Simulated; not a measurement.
# HfHO at 11 levels of theory: results, times and hardware

HfHO has 3 atoms, and is taken here as neutral and with spin multiplicity 4, which need not be its ground state. A run at the CCSDT(Q)/def2-TZVPP level (101 basis functions) finished in 2.0 min, on one NVIDIA H100 GPU and 2 threads of an AMD EPYC 7R13 (Zen 3). Every run below took under five minutes.

Neighbour distances: Hf–O 2.64 Å, O–H 0.99 Å. Single points, run with an electronic-structure code. Settings: unrestricted; core potential.

| Method | Basis | Energy (hartree) | Correlation energy (hartree) | Wall time | Hardware | Notes |
| --- | --- | --- | --- | --- | --- | --- |
| PBE | def2-TZVPP (101 functions) | −123.65730 | – | 18 s | 1 × NVIDIA H100 + 2 threads, AMD EPYC 7R13 (Zen 3) |  |
| B97M-V | def2-TZVPP (101 functions) | −123.69294 | – | 61 s | 1 × NVIDIA H100 + 2 threads, AMD EPYC 7R13 (Zen 3) |  |
| r²SCAN | def2-TZVPP (101 functions) | −123.70182 | – | 23 s | 1 × NVIDIA H100 + 2 threads, AMD EPYC 7R13 (Zen 3) |  |
| HF | def2-TZVPP (101 functions) | −122.83716 | – | 29 s | 1 thread, AMD EPYC 7R13 (Zen 3) |  |
| B3LYP | def2-TZVPP (101 functions) | −123.73107 | – | 26 s | 1 × NVIDIA H100 + 2 threads, AMD EPYC 7R13 (Zen 3) |  |
| PBE0 | def2-TZVPP (101 functions) | −123.61624 | – | 15 s | 1 × NVIDIA H100 + 2 threads, AMD EPYC 7R13 (Zen 3) |  |
| ωB97M-V | def2-TZVPP (101 functions) | −123.60068 | – | 24 s | 1 × NVIDIA H100 + 2 threads, AMD EPYC 7R13 (Zen 3) |  |
| B2PLYP | def2-TZVPP (101 functions) | −123.49429 | – | 37 s | 1 × NVIDIA H100 + 2 threads, AMD EPYC 7R13 (Zen 3) | 5 frozen orbitals |
| RPA@PBE | def2-TZVPP (101 functions) | −123.32148 | −0.52937 | 33 s | 1 × NVIDIA H100 + 2 threads, AMD EPYC 7R13 (Zen 3) | 5 frozen orbitals |
| CCSD(T) | def2-TZVPP (101 functions) | −123.15494 | −0.31778 | 21 s | 1 × NVIDIA H100 + 2 threads, AMD EPYC 7R13 (Zen 3) | 5 frozen orbitals |
| CCSD(T) | def2-QZVPP (168 functions) | −123.18250 | −0.33957 | 39 s | 1 × NVIDIA H100 + 2 threads, AMD EPYC 7R13 (Zen 3) | 5 frozen orbitals |
| CCSDT(Q) | def2-TZVPP (101 functions) | −123.15683 | −0.31967 | 2.0 min | 1 × NVIDIA H100 + 2 threads, AMD EPYC 7R13 (Zen 3) | 5 frozen orbitals |

No ratio to PBE/def2-TZVPP is drawn for the higher levels, because of different settings or searches for a lower state. CCSDT(Q)/def2-TZVPP lies 1.89 millihartree below CCSD(T)/def2-TZVPP.

The CCSDT(Q)/def2-TZVPP run was launched with `dft run in.yaml --threads 2 --pin off --events-out ev --progress --plain --max-ram 24576MiB --backend cuda --devices 0, --max-vram 18GiB`.

Times are wall-clock times, each measured once on a shared host, where other jobs can slow it. Other jobs may have used the GPU too. The times of the program are those of a development build of December 2026. Unless noted, its times include a search for a lower state from other starts. Results belong to these settings; their convergence is not shown here.
